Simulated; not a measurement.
C3H11AlSe: results and run times by method

C3H11AlSe has 16 atoms, and is taken here as neutral and with spin multiplicity 1. A run at the r²SCAN-D4/def2-SVP level (147 basis functions) finished in 4.2 s, on 2 threads of an Arm Neoverse V2. Every run below took under ten seconds.

Neighbour distances include: Al–C 2.42 Å, C–C 1.34 to 1.48 Å, Se–H 1.44 Å, Al–H 1.56 Å. No bond of normal length joins C3H9Al and H2Se, which come within 3.25 Å. Single points, computed with an electronic-structure code. Hardware for each run: 2 threads of an Arm Neoverse V2.

Method     Basis                     Energy (hartree)  HOMO–LUMO gap (eV)  Wall time  Notes
r²SCAN-D4  def2-SVP (147 functions)  −2764.28776       4.44                4.2 s      no search from other starts
HF         STO-3G (53 functions)     −2731.07359       –                   0.34 s

No ratio is drawn from the two times, since the runs differ in settings.

The r²SCAN-D4/def2-SVP run was launched with:
    dft run input.yaml --threads 2 --pin off --max-ram 6090MiB --events-out events.jsonl --progress --plain --runs-dir runs

Times are wall-clock times, each measured once on a host shared with other jobs, which makes it rough. The times of the program are those of a development build of December 2026. Unless noted, its times include a search for a lower state from other starts. Results belong to these settings; their convergence is not shown here.
